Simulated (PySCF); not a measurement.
# The cost of calculations on PbNH3

PbNH3 has 5 atoms, and is taken here with a charge of +2 and with spin multiplicity 1. A run at the B3LYP level (55 basis functions) needed 1.1 s in PySCF, on 2 threads of an Intel Xeon 6975P-C (Granite Rapids), building on an earlier run. Every run below took under ten seconds.

Neighbour distances: Pb–N 2.43 Å, N–H 1.03 Å. Single points with forces, run with PySCF 2.14.0. Settings: Pb def2-SVP with ECP60, N def2-SVP, H def2-SVP (55 functions); density fitting; started from an earlier run.
- BP86: 1.7 s on 2 threads of an AMD EPYC 7R43 (Zen 3); energy −248.85420 hartree, HOMO–LUMO gap 4.52 eV
- PBE: 1.8 s on 2 threads of an AMD EPYC 7R43 (Zen 3); energy −248.66825 hartree, HOMO–LUMO gap 4.50 eV
- M06-L: 2.4 s on 2 threads of an AMD EPYC 7R43 (Zen 3); energy −248.83830 hartree, HOMO–LUMO gap 5.12 eV
- TPSS: 2.6 s on 2 threads of an AMD EPYC 7R43 (Zen 3); energy −248.66195 hartree, HOMO–LUMO gap 4.73 eV
- B3LYP: 1.1 s on 2 threads of an Intel Xeon 6975P-C (Granite Rapids); energy −248.77616 hartree, HOMO–LUMO gap 6.02 eV

No ratio to PBE is drawn for M06-L, TPSS or B3LYP, because of different hardware or a start from an earlier run.

The B3LYP run was launched with `OMP_NUM_THREADS=2 python run.py`.

Each time is the wall time of a single run on a shared host, where other jobs can slow it. Results belong to these settings; their convergence is not shown here.
